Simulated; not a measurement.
CBCl2F: results and run times by method

CBCl2F has 5 atoms, and is taken here as neutral and with spin multiplicity 1. A run at the CCSD(T)/def2-TZVPP level (177 basis functions) needed 17 s, on 2 threads of an Intel Xeon 6975P-C (Granite Rapids). Every run below took under a minute.

Neighbour distances: C–Cl 1.72 Å, B–Cl 1.67 Å, C–F 1.33 Å, B–C 1.39 Å. Single points, computed with an electronic-structure code. Settings: def2-TZVPP (177 functions). Each one ran with 2 threads of an Intel Xeon 6975P-C (Granite Rapids).

Method     Energy (hartree)  Correlation energy (hartree)  HOMO–LUMO gap (eV)  Wall time  Notes
PBE-D4     −1082.69852       –                             –                   1.1 s
r²SCAN-D4  −1083.10392       –                             –                   2.3 s
B3LYP-D4   −1083.28153       –                             –                   1.6 s
PBE0-D4    −1082.76913       –                             3.88                1.9 s
ωB97M-V    −1083.15512       –                             –                   4.4 s
CCSD(T)    −1081.95962       −0.93794                      –                   17 s       13 frozen orbitals

At the same numerical settings on the same kind of machine, r²SCAN-D4 took about 2.0 times as long as PBE-D4, ωB97M-V about 3.8 times and CCSD(T) about 15 times.

The CCSD(T) run was launched with:
    dft run in.yaml --threads 2 --pin off --events-out ev --progress --plain --max-ram 4352MiB

Times are wall-clock times, each measured once on a shared host, where other jobs can slow it. The program was a development build of December 2026, and later builds may differ in speed. Unless noted, its times include a search for a lower state from other starts. Results belong to these settings; their convergence is not shown here.
